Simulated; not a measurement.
# ZnSiPO: results and run times by method

ZnSiPO has 4 atoms, and is taken here with a charge of −1 and with spin multiplicity 1. A run at the r²SCAN-D4/def2-SVPD level (105 basis functions) took 5.7 s, on 1 thread of an AMD EPYC (Zen 3).

Neighbour distances: Zn–Si 2.57 Å, Si–P 2.05 Å, Si–O 1.54 Å. Single points, run with an electronic-structure code. Each one ran with 1 thread of an AMD EPYC (Zen 3).
- r²SCAN-D4 (def2-SVPD, 105 functions; no search from other starts): 5.7 s; energy −2484.92423 hartree
- HF (STO-3G, 41 functions): 8.7 s; energy −2453.26314 hartree

No cost ratio is given, since the runs differ in settings.

The r²SCAN-D4/def2-SVPD run was launched with `dft run input.yaml --threads 1 --pin off --max-ram 2610MiB --events-out events.jsonl --progress --plain --runs-dir runs`.

Each time is the wall time of a single run on a shared host, where other jobs can slow it. The times of the program are those of a development build of December 2026. Unless noted, its times include a search for a lower state from other starts. Results belong to these settings; their convergence is not shown here.
